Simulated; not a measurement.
# How long does HSE06 take for Ta7InO19?

The system is a supercell of composition Ta7InO19. A run at the HSE06 level (27 atoms, 1×1×1 shifted k mesh) took 34 s, on 8 threads of an Intel Xeon Platinum 8259CL (Cascade Lake), building on an earlier run.

Cell: 27 atoms, edges of 12.505, 6.727 and 13.272 Å, angles of 68.6°, 30.1° and 81.3°, 18.07 Å³ per atom. Single points with forces, run with an electronic-structure code. Settings: a 1×1×1 shifted k mesh; no spin polarisation. Hardware for each run: 8 threads of an Intel Xeon Platinum 8259CL (Cascade Lake).

| Method | Basis | Gap (eV) | Largest force (eV/Å) | Wall time | Notes |
| --- | --- | --- | --- | --- | --- |
| PBEsol | PAW (an earlier set), 550 eV | 3.54 | 0.029 | 4.6 s |  |
| r²SCAN | PAW (an earlier set), 500 eV | 4.02 | 0.179 | 5.6 s |  |
| HSE06 | PAW (an earlier set), 420 eV | 5.10 | 0.381 | 34 s | started from an earlier run; also populations and analysis of states |

No ratio to PBEsol is drawn for r²SCAN or HSE06, since the runs differ in settings.

The HSE06 run was launched with `dft run input.yaml --threads 8 --pin off --max-ram 19783MiB --backend cpu --events-out ev --progress --plain --runs-dir out`.

Each time is the wall time of a single run on a shared host, where other jobs can slow it. The times of the program are those of a development build of December 2026. Gaps lie between the cell's highest filled and lowest empty level on the k mesh. The 1×1×1 mesh is coarse, and a denser one would cost more. The results hold for the settings shown, and need not be converged.
